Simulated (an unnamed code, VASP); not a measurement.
How long does r²SCAN take for Rb3NbTe4?

The system is a crystal of composition Rb3NbTe4. A relaxation of cell and atoms at the r²SCAN+rVV10 level (8 atoms, 4×4×4 k mesh) took 3.0 min in the unnamed code, on 4 threads of an Arm Neoverse V2.

Starting cell: 8 atoms, space group I-42m, edges of 9.145 Å, angles of 130.1°, 130.1° and 73.2°, 54.56 Å³ per atom. Relaxation of cell and atoms, computed with the unnamed code. Settings: plane waves to 500 eV with PAW; a 4×4×4 k mesh; no spin polarisation. r²SCAN+rVV10 took 3.0 min on 4 threads of an Arm Neoverse V2. Result: relaxed volume 55.26 Å³/atom, gap 1.73 eV.

The cell is the same as at the start above. Single point with forces, stress and fields on a grid, run with VASP 6.6.1. Settings: plane waves to 500 eV with PAW (Nb_sv, Rb_sv, Te); a 4×4×4 k mesh; no spin polarisation; PBEsol. Result: gap 1.52 eV, pressure 0.0 GPa, largest force 0.008 eV/Å.

The r²SCAN+rVV10 run was launched with:
    dft run input.yaml --threads 4 --pin off --max-ram 4608MiB --backend cpu --events-out ev --progress --plain --runs-dir out

Times are wall-clock times, each measured once on a host shared with other jobs, which makes it rough. The unnamed code was a development build of December 2026, and later builds may differ in speed. Gaps are read on the k mesh, which can miss the band edges. Results belong to these settings; their convergence is not shown here.
